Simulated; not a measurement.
# Timings for C4H4BFS: r²SCAN, CCSD(T) and more

C4H4BFS (SMILES FC1=CC=CB1S) has 11 atoms, and is taken here as neutral and with spin multiplicity 1. A run at the CCSD(T)/def2-SVP level (122 basis functions) needed 59 s, on 2 threads of an AMD EPYC (Zen 3). Every run below took under a minute.

Neighbour distances include: B–S 1.78 Å, C–F 1.34 Å, C–C 1.34 to 1.50 Å, B–C 1.57 to 1.60 Å. Single points, run with an electronic-structure code. Hardware for each run: 2 threads of an AMD EPYC (Zen 3).
- MP2 (def2-TZVPP, 284 functions; 11 frozen orbitals): 31 s; energy −676.68587 hartree, correlation energy −1.13208 hartree
- CCSD(T) (def2-SVP, 122 functions; 11 frozen orbitals): 59 s; energy −676.08697 hartree, correlation energy −0.98955 hartree

No cost ratio is given, since the runs differ in settings.

Another geometry was used too. Neighbour distances include: B–S 1.75 Å, C–F 1.35 Å, C–C 1.34 to 1.47 Å, B–C 1.57 to 1.58 Å. Single point, run with an electronic-structure code. Settings: def2-SVP (122 functions); no search from other starts. r²SCAN-D4 took 6.9 s on 2 threads of an AMD EPYC (Zen 3). Result: energy −677.18549 hartree, HOMO–LUMO gap 2.01 eV.

The CCSD(T)/def2-SVP run was launched with `dft run input.yaml --threads 2 --pin off --max-ram 5220MiB --events-out events.jsonl --progress --plain --runs-dir runs`.

Each time is the wall time of a single run on a shared host, where other jobs can slow it. The program was a development build of December 2026, and later builds may differ in speed. Unless noted, its times include a search for a lower state from other starts. The results hold for the settings shown, and need not be converged.
